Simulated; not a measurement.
# CH7BN: results and run times by method

CH7BN (SMILES [BH3-][NH2+][CH2-]) has 10 atoms, and is taken here with a charge of −1 and with spin multiplicity 1. A run at the r²SCAN-D4/def2-SVPD level (116 basis functions) took 1.6 s, on 2 threads of an Arm Neoverse V2. Every run below took under ten seconds.

Neighbour distances include: C–N 1.54 Å, B–N 1.60 Å, N–H 1.02 Å, C–H 1.13 Å. Single points, computed with an electronic-structure code. Each one ran with 2 threads of an Arm Neoverse V2.
- r²SCAN-D4 (def2-SVPD, 116 functions; no search from other starts): 1.6 s; energy −121.70872 hartree
- HF (STO-3G, 22 functions): 0.08 s; energy −119.37529 hartree

No cost ratio is given, since the runs differ in settings.

The r²SCAN-D4/def2-SVPD run was launched with `dft run input.yaml --threads 2 --pin off --max-ram 4350MiB --events-out events.jsonl --progress --plain --runs-dir runs`.

Each time is the wall time of a single run on a host shared with other jobs, which makes it rough. The times of the program are those of a development build of December 2026. Unless noted, its times include a search for a lower state from other starts. Results belong to these settings; their convergence is not shown here.
